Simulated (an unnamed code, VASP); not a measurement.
# Cs2PtH6 at 2 levels of theory: results, times and hardware

The system is a crystal of composition Cs2PtH6. A relaxation of cell and atoms at the r²SCAN+rVV10 level (9 atoms, 6×6×2 k mesh) finished in 20 s in the unnamed code, on 4 threads of an Arm Neoverse V2.

Starting cell: 9 atoms, space group P4/mmm, edges of 3.608, 3.608 and 10.418 Å, angles of 90°, 15.07 Å³ per atom. Relaxation of cell and atoms, computed with the unnamed code. Settings: plane waves to 500 eV with PAW; a 6×6×2 k mesh; no spin polarisation. r²SCAN+rVV10 took 20 s on 4 threads of an Arm Neoverse V2. Result: relaxed volume 15.34 Å³/atom, no gap.

Starting cell: 9 atoms, space group P4/mmm, edges of 3.668, 3.668 and 10.675 Å, angles of 90°, 15.96 Å³ per atom. Relaxation of cell and atoms, run with VASP 6.6.1. Settings: plane waves to 500 eV with PAW (Cs_sv, H, Pt); a 6×6×2 k mesh; no spin polarisation; PBE, with 1 MPI rank on an AMD EPYC (Zen 5). Result: relaxed volume 16.00 Å³/atom, no gap.

The r²SCAN+rVV10 run was launched with `dft run input.yaml --threads 4 --pin off --max-ram 4608MiB --backend cpu --events-out ev --progress --plain --runs-dir out`.

Each time is the wall time of a single run on a shared host, where other jobs can slow it. The times of the unnamed code are those of a development build of December 2026. The results hold for the settings shown, and need not be converged.
